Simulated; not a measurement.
# Timings for C2H5BClGa: HF and r²SCAN

C2H5BClGa has 10 atoms, and is taken here as neutral and with spin multiplicity 1. A run at the r²SCAN-D4/def2-SVP level (117 basis functions) finished in 3.0 s, on 2 threads of an Arm Neoverse V1. Every run below took under ten seconds.

Neighbour distances include: Ga–Cl 2.37 Å, B–Cl 1.89 Å, C–C 1.53 Å, B–C 1.55 to 1.63 Å. Single points, run with an electronic-structure code. Each one ran with 2 threads of an Arm Neoverse V1.

| Method | Basis | Energy (hartree) | Wall time | Notes |
| --- | --- | --- | --- | --- |
| r²SCAN-D4 | def2-SVP (117 functions) | −2488.57802 | 3.0 s | no search from other starts |
| HF | STO-3G (47 functions) | −2457.51141 | 1.1 s |  |

No ratio is drawn from the two times, since the runs differ in settings.

The r²SCAN-D4/def2-SVP run was launched with `dft run input.yaml --threads 2 --pin off --max-ram 4350MiB --events-out events.jsonl --progress --plain --runs-dir runs`.

Times are wall-clock times, each measured once on a shared host, where other jobs can slow it. The times of the program are those of a development build of December 2026. Unless noted, its times include a search for a lower state from other starts. The results hold for the settings shown, and need not be converged.
